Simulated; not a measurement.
# C6H5NO at 3 levels of theory: results, times and hardware

C6H5NO (SMILES N#CC1=CCC=C1O) has 13 atoms, and is taken here as neutral and with spin multiplicity 1. A run at the CCSD(T)/def2-SVP level (137 basis functions) needed 38 s, on 2 threads of an Intel Xeon at 2.7 GHz. Every run below took under a minute.

Neighbour distances include: C–O 1.34 Å, C–N 1.17 Å, C–C 1.36 to 1.50 Å, O–H 0.97 Å. Single points, run with an electronic-structure code. Hardware for each run: 2 threads of an Intel Xeon at 2.7 GHz.

| Method | Basis | Energy (hartree) | Correlation energy (hartree) | Wall time | Notes |
| --- | --- | --- | --- | --- | --- |
| MP2 | def2-TZVPP (318 functions) | −360.88079 | −1.36179 | 16 s | 8 frozen orbitals |
| CCSD(T) | def2-SVP (137 functions) | −360.31024 | −1.20111 | 38 s | 8 frozen orbitals |

No ratio is drawn from the two times, since the runs differ in settings.

Another geometry was used too. Neighbour distances include: C–O 1.35 Å, C–N 1.15 Å, C–C 1.34 to 1.49 Å, O–H 0.96 Å. Single point, computed with an electronic-structure code. Settings: def2-SVP (137 functions); no search from other starts. r²SCAN-D4 took 2.8 s on 2 threads of an Intel Xeon at 2.7 GHz. Result: energy −361.09731 hartree, HOMO–LUMO gap 3.45 eV.

The CCSD(T)/def2-SVP run was launched with `dft run input.yaml --threads 2 --pin off --max-ram 5220MiB --events-out events.jsonl --progress --plain --runs-dir runs`.

Each time is the wall time of a single run on a host shared with other jobs, which makes it rough. The program was a development build of December 2026, and later builds may differ in speed. Unless noted, its times include a search for a lower state from other starts. Results belong to these settings; their convergence is not shown here.
